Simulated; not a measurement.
# Timings for C2H4In: HF and r²SCAN

C2H4In has 7 atoms, and is taken here with a charge of +1 and with spin multiplicity 1. A run at the r²SCAN-D4/def2-SVP level (74 basis functions) took 3.0 s, on 1 thread of an Intel Xeon at 2.5 GHz (Skylake/Cascade Lake). Every run below took under ten seconds.

Neighbour distances: C–C 1.33 Å, C–H 1.08 Å. No bond of normal length joins C2H4 and In, which come within 2.99 Å. Single points, computed with an electronic-structure code. Each run used 1 thread of an Intel Xeon at 2.5 GHz (Skylake/Cascade Lake).
- r²SCAN-D4 (def2-SVP, 74 functions; no search from other starts; core potential): 3.0 s; energy −268.46087 hartree
- HF (STO-3G, 41 functions): 1.3 s; energy −5759.81586 hartree

No ratio is drawn from the two times, since the runs differ in settings.

The r²SCAN-D4/def2-SVP run was launched with `dft run input.yaml --threads 1 --pin off --max-ram 2610MiB --events-out events.jsonl --progress --plain --runs-dir runs`.

Times are wall-clock times, each measured once on a host shared with other jobs, which makes it rough. The times of the program are those of a development build of December 2026. Unless noted, its times include a search for a lower state from other starts. Results belong to these settings; their convergence is not shown here.
